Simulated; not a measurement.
Ga36AlN35H: results and run times by method

The system is a supercell of composition Ga36AlN35H with a charge of −1 per cell. A run at the HSE06 level (73 atoms, 1×1×1 shifted k mesh) finished in 26 s, on one NVIDIA H100 GPU and 4 threads of an AMD EPYC 7R13 (Zen 3), building on an earlier run. Every run below took under a minute.

Cell: 73 atoms, edges of 9.656, 9.656 and 10.487 Å, angles of 90°, 90° and 120°, 11.60 Å³ per atom. Single points with forces, computed with an electronic-structure code. Settings: no spin polarisation. Each one ran with one NVIDIA H100 GPU and 4 threads of an AMD EPYC 7R13 (Zen 3).

Method  Basis                         k mesh         Gap (eV)  Largest force (eV/Å)  Wall time  Notes
PBE     PAW (an earlier set), 420 eV  2×2×2 shifted  0.80      0.119                 9.4 s      started from an earlier run; also populations and analysis of states
r²SCAN  PAW (an earlier set), 500 eV  2×2×2 shifted  1.06      0.249                 13 s
HSE06   PAW (an earlier set), 420 eV  1×1×1 shifted  2.33      0.251                 26 s       started from an earlier run; also populations and analysis of states

No ratio to PBE is drawn for r²SCAN or HSE06, since the runs differ in settings.

Each time is the wall time of a single run on a host shared with other jobs, which makes it rough. Other jobs may have used the GPU too. The times of the program are those of a development build of December 2026. Gaps lie between the cell's highest filled and lowest empty level on the k mesh. The 1×1×1 mesh is coarse, and a denser one would cost more. The results hold for the settings shown, and need not be converged.
